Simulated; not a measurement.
The cost of calculations on BeGa95N96

The system is a supercell of composition BeGa95N96 with a charge of −1 per cell. A run at the HSE06 level (192 atoms, 1×1×1 shifted k mesh) needed 3.7 min, on one NVIDIA GB200 GPU and 8 threads of an Arm Neoverse V2.

Cell: 192 atoms, edges of 12.731, 16.538 and 10.371 Å, angles of 90°, 11.37 Å³ per atom. Single points with forces, populations and analysis of states, run with an electronic-structure code. Settings: a 1×1×1 shifted k mesh; no spin polarisation; symmetry off.

Method  Basis        Gap (eV)  Largest force (eV/Å)  Wall time  Hardware
LDA     PAW, 420 eV  2.72      0.139                 30 s       1 × NVIDIA H100 + 5 threads, AMD EPYC 7R13 (Zen 3)
PBE     PAW, 420 eV  2.73      0.166                 34 s       1 × NVIDIA H100 + 5 threads, AMD EPYC 7R13 (Zen 3)
r²SCAN  PAW, 500 eV  3.14      0.127                 34 s       1 × NVIDIA H100 + 5 threads, AMD EPYC 7R13 (Zen 3)
HSE06   PAW, 420 eV  3.97      0.173                 3.7 min    1 × NVIDIA GB200 + 8 threads, Arm Neoverse V2
PBE0    PAW, 420 eV  4.68      0.187                 7.8 min    1 × NVIDIA H100 + 5 threads, AMD EPYC 7R13 (Zen 3)

No ratio to PBE is drawn for r²SCAN, HSE06 or PBE0, because of different hardware or settings or a GPU on a shared host. From PBE to HSE06 the gap goes from 2.73 to 3.97 eV.

The HSE06 run was launched with:
    dft run in.yaml --threads 8 --pin off --max-ram 118750MiB --runs-dir r --events-out ev --progress --plain --backend cuda --devices 0, --max-vram 170GiB

Each time is the wall time of a single run on a host shared with other jobs, which makes it rough. Other jobs may have used the GPU too. The times of the program are those of a development build of December 2026. Gaps lie between the cell's highest filled and lowest empty level on the k mesh. The results hold for the settings shown, and need not be converged.
